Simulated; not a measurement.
# Cs3Al: results and run times by method

The system is a crystal of composition Cs3Al. A relaxation of cell and atoms at the r²SCAN level (4 atoms, 4×4×4 k mesh) took 23 s, on 1 thread of an Intel Xeon 6975P-C (Granite Rapids).

Starting cell: 4 atoms, space group Pm-3m, edges of 5.289 Å, angles of 90°, 36.99 Å³ per atom. Relaxations of cell and atoms, computed with an electronic-structure code. Settings: a 4×4×4 k mesh; no spin polarisation.

| Method | Basis | Relaxed volume (Å³/atom) | Gap (eV) | Wall time | Hardware |
| --- | --- | --- | --- | --- | --- |
| PBE | PAW, 420 eV | 61.47 | none | 16 s | 1 thread, Arm Neoverse V1 |
| r²SCAN | PAW, 500 eV | 60.51 | none | 23 s | 1 thread, Intel Xeon 6975P-C (Granite Rapids) |

No ratio is drawn from the two times, since the runs differ in hardware and settings.

The r²SCAN run was launched with `dft run input.yaml --threads 1 --pin off --max-ram 2560MiB --backend cpu --events-out ev --progress --plain --runs-dir out`.

Times are wall-clock times, each measured once on a host shared with other jobs, which makes it rough. The program was a development build of December 2026, and later builds may differ in speed. The results hold for the settings shown, and need not be converged.
